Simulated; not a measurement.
# Timings for C3H10GeSSi: r²SCAN, CCSD(T) and more

C3H10GeSSi (SMILES C=C(C)[S][GeH2][SiH3]) has 16 atoms, and is taken here as neutral and with spin multiplicity 1. A run at the CCSD(T)/def2-SVP level (160 basis functions) took 46 s, on 4 threads of an Arm Neoverse V2. Every run below took under a minute.

Neighbour distances include: Ge–S 2.24 Å, Ge–Si 2.39 Å, C–S 1.78 Å, C–C 1.35 to 1.50 Å. Single points, run with an electronic-structure code. Hardware for each run: 4 threads of an Arm Neoverse V2.

| Method | Basis | Energy (hartree) | Correlation energy (hartree) | Wall time | Notes |
| --- | --- | --- | --- | --- | --- |
| MP2 | def2-TZVPP (365 functions) | −2882.38712 | −1.06995 | 14 s | 22 frozen orbitals |
| CCSD(T) | def2-SVP (160 functions) | −2881.67038 | −0.98795 | 46 s | 22 frozen orbitals |

No ratio is drawn from the two times, since the runs differ in settings.

Another geometry was used too. Neighbour distances include: Ge–S 2.23 Å, Ge–Si 2.36 Å, C–S 1.79 Å, C–C 1.32 to 1.50 Å. Single point, run with an electronic-structure code. Settings: def2-SVP (160 functions); no search from other starts. r²SCAN-D4 took 2.6 s on 4 threads of an Arm Neoverse V2. Result: energy −2884.31392 hartree.

The CCSD(T)/def2-SVP run was launched with `dft run input.yaml --threads 4 --pin off --max-ram 7830MiB --events-out events.jsonl --progress --plain --runs-dir runs`.

Times are wall-clock times, each measured once on a shared host, where other jobs can slow it. The times of the program are those of a development build of December 2026. Unless noted, its times include a search for a lower state from other starts. The results hold for the settings shown, and need not be converged.
